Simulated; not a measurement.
# How long does r²SCAN take for Co3Ge?

The system is a crystal of composition Co3Ge. A run at the r²SCAN level (8 atoms, 9×9×10 k mesh) finished in 6.7 min, on 2 threads of an Intel Xeon 6975P-C (Granite Rapids). Every run below took under ten minutes.

Cell: 8 atoms, space group P6_3/mmc, edges of 5.072, 5.072 and 4.083 Å, angles of 90°, 90° and 120°, 11.37 Å³ per atom. Single points with forces, stress, bands on a path and populations, computed with an electronic-structure code. Settings: a 9×9×10 k mesh; spin-polarised. Each one ran with 2 threads of an Intel Xeon 6975P-C (Granite Rapids).

| Method | Basis | Gap (eV) | Pressure (GPa) | Largest force (eV/Å) | Net moment (μB) | Wall time |
| --- | --- | --- | --- | --- | --- | --- |
| PBE | PAW, 420 eV | none | 0.0 | 0.000 | 6.42 | 29 s |
| r²SCAN | PAW, 500 eV | none | −0.9 | 0.317 | 8.80 | 6.7 min |

No cost ratio is given, since the runs differ in settings.

The r²SCAN run was launched with `dft run input.yaml --threads 2 --pin off --max-ram 5120MiB --backend cpu --events-out ev --progress --plain --runs-dir out`.

Each time is the wall time of a single run on a shared host, where other jobs can slow it. The times of the program are those of a development build of December 2026. With spin, its times can include a search for a lower state. Some runs may not have reached the lowest state. The results hold for the settings shown, and need not be converged.
